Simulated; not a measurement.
# Timings for C2H7AlS: LDA, CCSD(T) and more

C2H7AlS has 11 atoms, and is taken here as neutral and with spin multiplicity 1. A run at the CCSD(T)/def2-TZVPP level (244 basis functions) needed 8.0 min, on 2 threads of an Arm Neoverse V1. Every run below took under ten minutes.

Neighbour distances include: Al–S 2.50 Å, C–S 1.86 Å, Al–C 1.95 to 1.96 Å, S–H 1.34 Å. Single points, computed with an electronic-structure code. Each run used 2 threads of an Arm Neoverse V1.

| Method | Basis | Energy (hartree) | Correlation energy (hartree) | HOMO–LUMO gap (eV) | Dipole (D) | Wall time | Notes |
| --- | --- | --- | --- | --- | --- | --- | --- |
| LDA | def2-TZVPP (244 functions) | −717.89624 | – | 4.76 | – | 2.1 s |  |
| revPBE-D4 | def2-TZVPP (244 functions) | −720.97294 | – | 4.83 | – | 3.5 s |  |
| B97M-V | def2-TZVPP (244 functions) | −720.94700 | – | 5.31 | – | 16 s |  |
| r²SCAN-D4 | def2-TZVPP (244 functions) | −720.99691 | – | 5.36 | 1.15 | 8.5 s | also forces |
| HSE06-D4 | def2-TZVPP (244 functions) | −720.73237 | – | 6.09 | – | 6.0 s |  |
| LC-ωPBE | def2-TZVPP (244 functions) | −720.85539 | – | 11.57 | – | 4.4 s |  |
| PBE0-D4 | def2-TZVPP (244 functions) | −720.75164 | – | 6.86 | – | 5.0 s |  |
| B2PLYP | def2-TZVPP (244 functions) | −720.77407 | – | – | – | 9.0 s | 12 frozen orbitals |
| MP2 | def2-QZVPP (464 functions) | −719.99568 | −0.66477 | – | – | 34 s | 12 frozen orbitals |
| RPA@PBE | def2-TZVPP (244 functions) | −720.34869 | −1.08651 | – | – | 8.0 s | 12 frozen orbitals |
| CCSD(T) | def2-TZVPP (244 functions) | −720.01054 | −0.70182 | – | – | 8.0 min | 12 frozen orbitals |

With matching settings and hardware, B2PLYP/def2-TZVPP took about 4.3 times as long as LDA/def2-TZVPP, RPA@PBE/def2-TZVPP about 3.8 times and CCSD(T)/def2-TZVPP about 230 times. No ratio to LDA/def2-TZVPP is drawn for r²SCAN-D4/def2-TZVPP or MP2/def2-QZVPP, since the runs differ in settings.

The CCSD(T)/def2-TZVPP run was launched with `dft run in.yaml --threads 2 --pin off --events-out ev --progress --plain --max-ram 4352MiB`.

Times are wall-clock times, each measured once on a host shared with other jobs, which makes it rough. The times of the program are those of a development build of December 2026. Unless noted, its times include a search for a lower state from other starts. The results hold for the settings shown, and need not be converged.
